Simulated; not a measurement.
# C8H18S2 at 7 levels of theory: results, times and hardware

C8H18S2 (SMILES CC(C)(C)SSC(C)(C)C) has 28 atoms, and is taken here as neutral and with spin multiplicity 1. A run at the MP2/cc-pVTZ level (552 basis functions) needed 50 s, on 4 threads of an Arm Neoverse V1. Every run below took under five minutes.

Neighbour distances: S–S 2.05 Å, C–S 1.87 Å, C–C 1.52 to 1.53 Å, C–H 1.09 Å. Single points, run with an electronic-structure code. Each one ran with 4 threads of an Arm Neoverse V1.

| Method | Basis | Energy (hartree) | Dipole (D) | Wall time | Notes |
| --- | --- | --- | --- | --- | --- |
| PBE-D4 | def2-TZVPP | −1111.47938 | 1.72 | 17 s | also forces |
| r²SCAN-D4 | def2-TZVPP | −1112.00219 | 1.83 | 29 s | also forces |
| B3LYP-D4 | def2-TZVPP | −1112.33677 | 1.75 | 38 s | also forces |
| PBE0-D4 | def2-TZVPP | −1111.60071 | 1.81 | 38 s | also forces |
| ωB97M-V | def2-TZVPP | −1112.02006 | 1.76 | 82 s | also forces |
| B2PLYP | def2-TZVPP | −1111.67895 | – | 66 s |  |
| MP2 | cc-pVTZ (552 functions) | −1110.42429 | – | 50 s |  |

With matching settings and hardware, r²SCAN-D4/def2-TZVPP took about 1.7 times as long as PBE-D4/def2-TZVPP, and ωB97M-V/def2-TZVPP about 4.8 times. No ratio to PBE-D4/def2-TZVPP is drawn for B2PLYP/def2-TZVPP or MP2/cc-pVTZ, since the runs differ in settings.

The MP2/cc-pVTZ run was launched with `dft run input.yaml --threads 4 --pin off --max-ram 11264MiB --backend cpu --events-out ev --progress --plain --runs-dir out`.

Times are wall-clock times, each measured once on a host shared with other jobs, which makes it rough. The program was a development build of December 2026, and later builds may differ in speed. Unless noted, its times include a search for a lower state from other starts. Results belong to these settings; their convergence is not shown here.
